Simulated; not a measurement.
# PtBr2 at 3 levels of theory: results, times and hardware

PtBr2 has 3 atoms, and is taken here with a charge of −1 and with spin multiplicity 2. A run at the PBE0-D4/def2-TZVPD level (157 basis functions) needed 7.0 s, on 4 threads of an Arm Neoverse V1, building on an earlier run.

Neighbour distances: Pt–Br 2.32 Å. Single points, run with an electronic-structure code. Settings: def2-TZVPD (157 functions); unrestricted; no search from other starts; core potential; started from an earlier run. Each run used 4 threads of an Arm Neoverse V1.

| Method | Energy (hartree) | Wall time |
| --- | --- | --- |
| PBE-D4 | −5267.08849 | 3.9 s |
| r²SCAN-D4 | −5267.83413 | 9.0 s |
| PBE0-D4 | −5267.21028 | 7.0 s |

No ratio to PBE-D4 is drawn for r²SCAN-D4 or PBE0-D4, because of a start from an earlier run.

The PBE0-D4 run was launched with `dft run in.yaml --threads 4 --pin off --events-out ev --progress --plain --max-ram 3916MiB`.

Each time is the wall time of a single run on a shared host, where other jobs can slow it. The program was a development build of December 2026, and later builds may differ in speed. The results hold for the settings shown, and need not be converged.
